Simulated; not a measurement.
# What PBE and MP2 cost for Al4H4

Al4H4 has 8 atoms, and is taken here with a charge of −1 and with spin multiplicity 2. A run at the MP2/def2-TZVPD level (208 basis functions) took 3.8 s, on 4 threads of an Arm Neoverse V2, building on an earlier run. Every run below took under a minute.

Neighbour distances: Al–Al 2.45 to 2.78 Å, Al–H 1.63 to 1.88 Å. Single points, run with an electronic-structure code. Settings: unrestricted; no search from other starts. Hardware for each run: 4 threads of an Arm Neoverse V2.

| Method | Basis | Energy (hartree) | Correlation energy (hartree) | Wall time | Notes |
| --- | --- | --- | --- | --- | --- |
| PBE-D4 | def2-TZVPD (208 functions) | −971.62079 | – | 4.7 s | started from an earlier run; also forces |
| revPBE-D4 | def2-TZVPD (208 functions) | −971.97319 | – | 4.5 s | started from an earlier run |
| r²SCAN-D4 | def2-TZVPD (208 functions) | −972.04650 | – | 11 s | started from an earlier run |
| HF | STO-3G (40 functions) | −957.87570 | – | 0.20 s |  |
| HSE06-D4 | def2-TZVPD (208 functions) | −971.67998 | – | 8.0 s | started from an earlier run |
| PBE0-D4 | def2-TZVPD (208 functions) | −971.70414 | – | 7.5 s | started from an earlier run |
| PBE-QIDH | def2-TZVPD (208 functions) | −971.32027 | – | 8.5 s | 20 frozen orbitals; started from an earlier run |
| MP2 | def2-TZVPD (208 functions) | −970.29314 | −0.31875 | 3.8 s | 20 frozen orbitals; started from an earlier run |

No ratio to PBE-D4/def2-TZVPD is drawn for the higher levels, since the runs differ in settings. The highest filled level lies above zero in at least one run, where the extra charge is then held only by the finite basis. ⟨S²⟩ of the unrestricted determinant reaches 1.03, against 0.75 for a pure spin state.

The MP2/def2-TZVPD run was launched with `dft run in.yaml --threads 4 --pin off --events-out ev --progress --plain --max-ram 4787MiB`.

Each time is the wall time of a single run on a shared host, where other jobs can slow it. The program was a development build of December 2026, and later builds may differ in speed. Results belong to these settings; their convergence is not shown here.
